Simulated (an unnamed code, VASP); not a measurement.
# Timings for NaCl: PBE, G₀W₀@PBE and more

The system is a crystal of composition NaCl. A run at the G₀W₀@PBE level (4 atoms, 6×6×2 k mesh) took 20 min in the unnamed code, on 2 threads of an Arm Neoverse V1.

Cell: 4 atoms, space group P6_3/mmc, edges of 3.892, 3.892 and 6.737 Å, angles of 90°, 90° and 120°, 22.10 Å³ per atom. Single points, run with the unnamed code. Settings: no spin polarisation.

| Method | Basis | k mesh | Gap (eV) | Pressure (GPa) | Correlation energy (eV/atom) | Wall time | Hardware | Notes |
| --- | --- | --- | --- | --- | --- | --- | --- | --- |
| PBE | PAW, 420 eV | 6×6×4 | 5.07 | 1.3 | – | 1.3 s | 4 threads, Arm Neoverse N1 | also forces and stress |
| r²SCAN | PAW, 500 eV | 6×6×4 | 5.86 | 0.0 | – | 2.9 s | 2 threads, Arm Neoverse V2 | also forces and stress |
| HF | PAW, 420 eV | 6×6×4 | 13.73 | 2.4 | – | 89 s | 2 threads, Arm Neoverse V1 | also forces, stress and bands on a path |
| HSE06 | PAW, 420 eV | 6×6×4 | 6.45 | 0.7 | – | 75 s | 2 threads, Arm Neoverse V1 | also forces, stress, bands on a path and fields on a grid |
| PBE0 | PAW, 420 eV | 6×6×4 | 7.17 | 0.6 | – | 73 s | 2 threads, Arm Neoverse V1 | also forces, stress and bands on a path |
| RPA@PBE | norm-conserving potentials, 1197 eV | 6×6×2 | – | – | −10.073 | 15 min | 1 × NVIDIA H100 + 2 threads, AMD EPYC 7R13 (Zen 3) | response to 212 eV, extrapolated |
| G₀W₀@LDA | PAW, 420 eV | 6×6×2 | 7.63 | – | – | 3.3 min | 2 threads, Arm Neoverse V2 | 332 empty bands; screening to 140 eV; contour deformation |
| G₀W₀@PBE | PAW, 420 eV | 6×6×2 | 7.93 | – | – | 20 min | 2 threads, Arm Neoverse V1 | 654 empty bands; screening to 220 eV; contour deformation |
| G₀W₀@r²SCAN | PAW, 500 eV | 6×6×4 | 8.09 | – | – | 92 s | 2 threads, Arm Neoverse V2 | 143 empty bands; screening to 80 eV; contour deformation |

On like hardware and at like settings, PBE0 took about 0.83 times as long as HF. A ratio under one can come from fewer iterations or a quieter host. No ratio to HF is drawn for the other higher levels, since the runs differ in hardware or settings. The gap is 1.38 eV wider with HSE06 than with PBE. The 7.63 eV of G₀W₀@LDA is a quasiparticle gap; its starting point has 4.65 eV.

Starting cell: 12 atoms, space group P6_3/mmc, edges of 6.686, 6.686 and 6.982 Å, angles of 90°, 90° and 120°, 22.53 Å³ per atom. Relaxation of cell and atoms, computed with the unnamed code. Settings: plane waves to 500 eV with PAW; a 6×6×4 k mesh; no spin polarisation. r²SCAN+rVV10 took 7.9 s on one NVIDIA H100 GPU and 2 threads of an AMD EPYC 7R13 (Zen 3). Result: relaxed volume 22.15 Å³/atom, gap 5.22 eV.

Cell: 4 atoms, space group P6_3/mmc, edges of 3.892, 3.892 and 6.737 Å, angles of 90°, 90° and 120°, 22.10 Å³ per atom. Single points, run with VASP 6.6.1. Settings: a 6×6×2 k mesh; no spin polarisation.

| Method | Basis | Gap (eV) | Pressure (GPa) | Hardware | Notes |
| --- | --- | --- | --- | --- | --- |
| PBE | PAW (Cl, Na_pv), 520 eV | 5.07 | 1.2 | 1 MPI rank, Intel Xeon 6975P-C (Granite Rapids) | also forces and stress |
| r²SCAN | PAW (Cl, Na_pv), 520 eV | 5.89 | −0.2 | 1 MPI rank, Intel Xeon 6975P-C (Granite Rapids) | also forces and stress |
| HSE06 | PAW (Cl, Na_pv), 520 eV | 6.44 | 0.7 | 1 MPI rank, virtual AMD Turin | also forces, stress and fields on a grid |
| G₀W₀@r²SCAN | PAW (Cl_GW, Na_sv_GW), 500 eV | 8.10 | – | 1 MPI rank, Intel Xeon 6975P-C (Granite Rapids) | 159 bands; screening to 80 eV; PRECFOCK = Fast |

The gap is 1.37 eV wider with HSE06 than with PBE. The 8.10 eV of G₀W₀@r²SCAN is a quasiparticle gap; its starting point has 5.71 eV.

The starting cell is the same as just above. Relaxation of cell and atoms, run with the unnamed code. Further output: fields on a grid. Settings: plane waves to 420 eV with PAW; a 6×6×2 k mesh; no spin polarisation. HSE06 took 62 s on 2 threads of an Arm Neoverse V1. Result: relaxed volume 22.65 Å³/atom, gap 6.35 eV.

The G₀W₀@PBE run was launched with `dft run input.yaml --threads 2 --pin off --max-ram 2211MiB --backend cpu --events-out ev --progress --plain --runs-dir out`.

Each time is the wall time of a single run on a shared host, where other jobs can slow it. Other jobs may have used the GPU too. The unnamed code was a development build of December 2026, and later builds may differ in speed. Gaps are read on the k mesh, which can miss the band edges. Results belong to these settings; their convergence is not shown here.
